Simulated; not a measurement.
The cost of calculations on NbSeCl3

NbSeCl3 has 5 atoms, and is taken here as neutral and with spin multiplicity 3, which need not be its ground state. A run at the PBE0-D4/def2-TZVP level (199 basis functions) took 46 s, on 4 threads of an Arm Neoverse V2. Every run below took under a minute.

Neighbour distances: Nb–Se 2.25 Å, Nb–Cl 2.27 Å. Single points, run with an electronic-structure code. Settings: def2-TZVP (199 functions); unrestricted; no search from other starts; core potential. Each run used 4 threads of an Arm Neoverse V2.

Method     Energy (hartree)  Wall time  Notes
PBE-D4     −3838.46647       13 s       started from an earlier run
r²SCAN-D4  −3839.29131       38 s       started from an earlier run
PBE0-D4    −3838.61026       46 s

No ratio to PBE-D4 is drawn for r²SCAN-D4 or PBE0-D4, because of different settings or a start from an earlier run.

The PBE0-D4 run was launched with:
    dft run in.yaml --threads 4 --pin off --events-out ev --progress --plain --max-ram 3916MiB

Each time is the wall time of a single run on a host shared with other jobs, which makes it rough. The program was a development build of December 2026, and later builds may differ in speed. Results belong to these settings; their convergence is not shown here.
